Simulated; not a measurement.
# What PBE and CCSD(T) cost for C4H7FO3Ti

C4H7FO3Ti has 16 atoms, and is taken here with a charge of +1 and with spin multiplicity 2. A run at the CCSD(T)/def2-TZVPP level (410 basis functions) needed 8.0 min, on one NVIDIA H100 GPU and 4 threads of an AMD EPYC 7R13 (Zen 3). Every run below took under ten minutes.

Neighbour distances include: Ti–F 1.78 Å, Ti–O 1.79 to 2.05 Å, Ti–C 2.07 Å, C–O 1.26 to 1.27 Å. Single points, run with an electronic-structure code. Settings: unrestricted. Hardware for each run: one NVIDIA H100 GPU and 4 threads of an AMD EPYC 7R13 (Zen 3).

| Method | Basis | Energy (hartree) | Correlation energy (hartree) | Wall time | Notes |
| --- | --- | --- | --- | --- | --- |
| PBE-D4 | def2-TZVPP (410 functions) | −1330.96248 | – | 23 s |  |
| r²SCAN-D4 | def2-TZVPP (410 functions) | −1331.43136 | – | 28 s |  |
| B3LYP-D4 | def2-TZVPP (410 functions) | −1331.72004 | – | 17 s |  |
| PBE0-D4 | def2-TZVPP (410 functions) | −1330.94992 | – | 22 s |  |
| ωB97M-V | def2-TZVPP (410 functions) | −1331.43813 | – | 28 s |  |
| B2PLYP | def2-TZVPP (410 functions) | −1331.16491 | – | 39 s | 13 frozen orbitals |
| MP2 | def2-QZVPP (759 functions) | −1330.19231 | −2.11017 | 53 s | 13 frozen orbitals |
| CCSD(T) | def2-TZVPP (410 functions) | −1330.15797 | −2.11255 | 8.0 min | 13 frozen orbitals |

No ratio to PBE-D4/def2-TZVPP is drawn for the higher levels, because of different settings or searches for a lower state. ⟨S²⟩ of the unrestricted determinant reaches 1.20, against 0.75 for a pure spin state. A busy host probably lengthened the runs of PBE-D4/def2-TZVPP, PBE0-D4/def2-TZVPP and B2PLYP/def2-TZVPP.

The CCSD(T)/def2-TZVPP run was launched with `dft run in.yaml --threads 4 --pin off --events-out ev --progress --plain --max-ram 66560MiB --backend cuda --devices 0, --max-vram 37GiB`.

Times are wall-clock times, each measured once on a host shared with other jobs, which makes it rough. Other jobs may have used the GPU too. The program was a development build of December 2026, and later builds may differ in speed. Unless noted, its times include a search for a lower state from other starts. The results hold for the settings shown, and need not be converged.
